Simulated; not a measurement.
# What HF and r²SCAN cost for GaPNH5

GaPNH5 (SMILES P=[NH+][GaH3-]) has 8 atoms, and is taken here as neutral and with spin multiplicity 1. A run at the r²SCAN-D4/def2-SVP level (89 basis functions) needed 1.8 s, on 2 threads of an Arm Neoverse V1.

Neighbour distances include: Ga–N 2.01 Å, P–N 1.58 Å, Ga–H 1.54 to 1.55 Å, P–H 1.42 Å. Single points, computed with an electronic-structure code. Each one ran with 2 threads of an Arm Neoverse V1.
- r²SCAN-D4 (def2-SVP, 89 functions; no search from other starts): 1.8 s; energy −2323.45078 hartree
- HF (STO-3G, 37 functions): 0.18 s; energy −2294.40497 hartree

No cost ratio is given, since the runs differ in settings.

The r²SCAN-D4/def2-SVP run was launched with `dft run input.yaml --threads 2 --pin off --max-ram 4350MiB --events-out events.jsonl --progress --plain --runs-dir runs`.

Each time is the wall time of a single run on a shared host, where other jobs can slow it. The times of the program are those of a development build of December 2026. Unless noted, its times include a search for a lower state from other starts. Results belong to these settings; their convergence is not shown here.
